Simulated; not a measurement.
What r²SCAN and CCSD(T) cost for C4H6F3NO

C4H6F3NO (SMILES NC(O)=C(CF)C(F)F) has 15 atoms, and is taken here as neutral and with spin multiplicity 1. A run at the CCSD(T)/def2-SVP level (156 basis functions) took 2.7 min, on 2 threads of an Arm Neoverse V2. Every run below took under five minutes.

Neighbour distances include: C–F 1.38 to 1.43 Å, C–O 1.34 Å, C–N 1.36 Å, C–C 1.39 to 1.48 Å. Single points, run with an electronic-structure code. Each one ran with 2 threads of an Arm Neoverse V2.

Method   Basis                       Energy (hartree)  Correlation energy (hartree)  Wall time  Notes
MP2      def2-TZVPP (363 functions)  −584.66387        −1.84788                      25 s       9 frozen orbitals
CCSD(T)  def2-SVP (156 functions)    −583.64348        −1.52807                      2.7 min    9 frozen orbitals

No ratio is drawn from the two times, since the runs differ in settings.

Another geometry was used too. Neighbour distances include: C–F 1.37 to 1.38 Å, C–O 1.35 Å, C–N 1.37 Å, C–C 1.35 to 1.50 Å. Single point, run with an electronic-structure code. Settings: def2-SVP (156 functions); no search from other starts. r²SCAN-D4 took 4.2 s on 2 threads of an Arm Neoverse V2. Result: energy −584.79527 hartree, HOMO–LUMO gap 5.16 eV.

The CCSD(T)/def2-SVP run was launched with:
    dft run input.yaml --threads 2 --pin off --max-ram 5220MiB --events-out events.jsonl --progress --plain --runs-dir runs

Times are wall-clock times, each measured once on a shared host, where other jobs can slow it. The program was a development build of December 2026, and later builds may differ in speed. Unless noted, its times include a search for a lower state from other starts. The results hold for the settings shown, and need not be converged.
